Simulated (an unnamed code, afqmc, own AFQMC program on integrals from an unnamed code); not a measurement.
Timings for B2H: PBE, full CI and more

B2H has 3 atoms, and is taken here as neutral and with spin multiplicity 2. A run at the full CI/cc-pVDZ level (33 basis functions) took 40 s in the unnamed code, on one NVIDIA H100 GPU and 2 threads of an AMD EPYC 7R13 (Zen 3).

Neighbour distances: B–H 1.18 Å. No bond of normal length joins BH and B, which come within 4.18 Å. The geometry need not be a minimum. Single points, run with the unnamed code.

Method          Basis                    Energy (hartree)  Correlation energy (hartree)  Wall time  Hardware                                            Notes
LDA             cc-pVTZ (74 functions)   −49.32999         –                             2.7 s      1 thread, AMD EPYC 7R13 (Zen 3)                     unrestricted
PBE             cc-pVTZ (74 functions)   −49.85019         –                             11 s       1 thread, AMD EPYC 7R13 (Zen 3)                     unrestricted
r²SCAN          cc-pVTZ (74 functions)   −49.90393         –                             32 s       1 thread, AMD EPYC 7R13 (Zen 3)                     unrestricted
HF              cc-pVTZ (74 functions)   −49.66904         –                             3.1 s      1 thread, AMD EPYC 7R13 (Zen 3)                     unrestricted
B3LYP           cc-pVTZ (74 functions)   −49.96361         –                             5.5 s      1 thread, AMD EPYC 7R13 (Zen 3)                     unrestricted
PBE0            cc-pVTZ (74 functions)   −49.86695         –                             4.7 s      1 thread, AMD EPYC 7R13 (Zen 3)                     unrestricted
ωB97M-V         cc-pVTZ (74 functions)   −49.93027         –                             5.5 s      1 thread, AMD EPYC 7R13 (Zen 3)                     unrestricted
B2PLYP          cc-pVTZ (74 functions)   −49.90037         –                             8.5 s      1 thread, AMD EPYC 7R13 (Zen 3)                     2 frozen orbitals; unrestricted
MP2             STO-3G (11 functions)    −48.94986         −0.03630                      0.39 s     1 thread, Arm Neoverse V1                           2 frozen orbitals; unrestricted
RPA@PBE         cc-pVTZ (74 functions)   −49.94911         −0.29917                      9.5 s      1 thread, AMD EPYC 7R13 (Zen 3)                     2 frozen orbitals; unrestricted
SC-NEVPT2(3,3)  cc-pVDZ (33 functions)   −49.75702         –                             0.94 s     1 thread, AMD EPYC 7R13 (Zen 3)                     frozen core; restricted open-shell
CCSD(T)         cc-pVTZ (74 functions)   −49.82890         −0.17037                      11 s       1 thread, AMD EPYC 7R13 (Zen 3)                     2 frozen orbitals; restricted open-shell
CCSDT           def2-SVP (33 functions)  −49.74793         −0.15094                      9.5 s      1 thread, Arm Neoverse V1                           no frozen orbitals; restricted open-shell
CCSDT(Q)        cc-pVTZ (74 functions)   −49.82986         −0.17132                      19 s       1 × NVIDIA H100 + 2 threads, AMD EPYC 7R13 (Zen 3)  2 frozen orbitals; restricted open-shell
CCSDTQ          cc-pVDZ (33 functions)   −49.80418         −0.15236                      43 s       1 × NVIDIA H100 + 2 threads, AMD EPYC 7R13 (Zen 3)  2 frozen orbitals; restricted open-shell
full CI         cc-pVDZ (33 functions)   −49.80417         –                             40 s       1 × NVIDIA H100 + 2 threads, AMD EPYC 7R13 (Zen 3)  2 frozen orbitals; restricted open-shell

No ratio to PBE/cc-pVTZ is drawn for the higher levels, because of different hardware or settings or searches for a lower state. ⟨S²⟩ of the unrestricted determinant reaches 1.29, against 0.75 for a pure spin state. CCSDT(Q)/cc-pVTZ lies 0.96 millihartree below CCSD(T)/cc-pVTZ.

Another geometry was used too. Neighbour distances: B–B 1.52 Å, B–H 1.18 Å. Single point, run with afqmc (an in-house AFQMC program). Settings: cc-pVDZ (33 functions); restricted open-shell; 7 correlated electrons; integrals made beforehand. AFQMC/HF (phaseless, with the HF trial state; statistical error 0.77 millihartree) result: energy −49.88022 hartree.

The full CI/cc-pVDZ run was launched with:
    dft run in.yaml --threads 2 --pin off --events-out ev --progress --plain --max-ram 24576MiB --backend cuda --devices 0, --max-vram 18GiB

Times are wall-clock times, each measured once on a host shared with other jobs, which makes it rough. Other jobs may have used the GPU too. The times of the unnamed code are those of a development build of December 2026. Unless noted, its times include a search for a lower state from other starts. Results belong to these settings; their convergence is not shown here.
